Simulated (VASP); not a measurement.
Sn4C: results and run times by method

The system is a crystal of composition Sn4C. A run at the r²SCAN level (5 atoms, 6×6×10 k mesh) needed 21 min in VASP, with 1 MPI rank on an AMD EPYC (Zen 5).

Cell: 5 atoms, space group Cmmm, edges of 5.998, 5.998 and 3.438 Å, angles of 90°, 90° and 107.9°, 23.54 Å³ per atom. Single points with forces and stress, run with VASP 6.6.1. Settings: a 6×6×10 k mesh; no spin polarisation. Each one ran with 1 MPI rank on an AMD EPYC (Zen 5).

Method  Basis                  Gap (eV)  Pressure (GPa)  Largest force (eV/Å)  Wall time
PBE     PAW (C, Sn_d), 600 eV  none      0.0             0.006                 4.9 min
r²SCAN  PAW (C, Sn_d), 660 eV  none      −1.3            0.212                 21 min

No cost ratio is given, since the runs differ in settings. The time of r²SCAN includes a first step with PBE, which took 5.1 min.

Each step of the r²SCAN run was launched with:
    mpirun -np 1 vasp_std > vasp.out

Times are wall-clock times, each measured once on a shared host, where other jobs can slow it. The results hold for the settings shown, and need not be converged.
